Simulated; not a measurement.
# What r²SCAN and CCSD(T) cost for C6H8O

C6H8O (SMILES C=C(O)C1=CCC1) has 15 atoms, and is taken here as neutral and with spin multiplicity 1. A run at the CCSD(T)/def2-SVP level (138 basis functions) took 58 s, on 2 threads of an Intel Xeon at 2.5 GHz (Skylake/Cascade Lake). Every run below took under a minute.

Neighbour distances: C–O 1.36 Å, C–C 1.35 to 1.57 Å, O–H 0.97 Å, C–H 1.09 to 1.10 Å. Single points, run with an electronic-structure code. Hardware for each run: 2 threads of an Intel Xeon at 2.5 GHz (Skylake/Cascade Lake).
- MP2 (def2-TZVPP, 329 functions; 7 frozen orbitals): 37 s; energy −307.97920 hartree, correlation energy −1.21033 hartree
- CCSD(T) (def2-SVP, 138 functions; 7 frozen orbitals): 58 s; energy −307.50546 hartree, correlation energy −1.08253 hartree

No cost ratio is given, since the runs differ in settings.

Another geometry was used too. Neighbour distances: C–O 1.36 Å, C–C 1.34 to 1.55 Å, O–H 0.96 Å, C–H 1.07 to 1.09 Å. Single point, run with an electronic-structure code. Settings: def2-SVP (138 functions); no search from other starts. r²SCAN-D4 took 4.8 s on 2 threads of an Intel Xeon at 2.5 GHz (Skylake/Cascade Lake). Result: energy −308.19606 hartree, HOMO–LUMO gap 4.11 eV.

The CCSD(T)/def2-SVP run was launched with `dft run input.yaml --threads 2 --pin off --max-ram 5220MiB --events-out events.jsonl --progress --plain --runs-dir runs`.

Times are wall-clock times, each measured once on a shared host, where other jobs can slow it. The program was a development build of December 2026, and later builds may differ in speed. Unless noted, its times include a search for a lower state from other starts. Results belong to these settings; their convergence is not shown here.
